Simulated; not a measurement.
Timings for C4H8AlN: PBE, CCSD(T) and more

C4H8AlN (SMILES C#[C][Al]([CH3])[NH]C) has 14 atoms, and is taken here as neutral and with spin multiplicity 1. A run at the CCSD(T)/def2-TZVPP level (309 basis functions) finished in 21 min, on 4 threads of an Arm Neoverse V1.

Neighbour distances include: Al–N 1.77 Å, Al–C 1.91 to 1.94 Å, C–N 1.45 Å, C–C 1.21 Å. Single points, run with an electronic-structure code. Hardware for each run: 4 threads of an Arm Neoverse V1.

Method     Basis                       Energy (hartree)  Correlation energy (hartree)  HOMO–LUMO gap (eV)  Dipole (D)  Wall time  Notes
PBE-D4     def2-TZVPP (309 functions)  −454.08313        –                             4.09                0.82        3.5 s      also forces
r²SCAN-D4  def2-TZVPP (309 functions)  −454.34462        –                             4.57                0.73        6.5 s      also forces
PBE0-D4    def2-TZVPP (309 functions)  −454.12809        –                             6.18                –           4.2 s
ωB97M-V    def2-TZVPP (309 functions)  −454.38463        –                             10.26               0.66        17 s       also forces
ωB97X-V    def2-TZVPP (309 functions)  −454.39381        –                             10.57               –           12 s
B2PLYP     def2-TZVPP (309 functions)  −454.19847        –                             –                   –           9.0 s      10 frozen orbitals
MP2        def2-QZVPP (595 functions)  −453.60076        −1.00109                      –                   –           40 s       10 frozen orbitals
CCSD(T)    def2-TZVPP (309 functions)  −453.61081        −1.02798                      –                   –           21 min     10 frozen orbitals

On like hardware and at like settings, r²SCAN-D4/def2-TZVPP took about 1.9 times as long as PBE-D4/def2-TZVPP, and ωB97M-V/def2-TZVPP about 4.9 times. No ratio to PBE-D4/def2-TZVPP is drawn for the other higher levels, since the runs differ in settings.

The CCSD(T)/def2-TZVPP run was launched with:
    dft run in.yaml --threads 4 --pin off --events-out ev --progress --plain --max-ram 10444MiB

Each time is the wall time of a single run on a host shared with other jobs, which makes it rough. The program was a development build of December 2026, and later builds may differ in speed. Unless noted, its times include a search for a lower state from other starts. The results hold for the settings shown, and need not be converged.
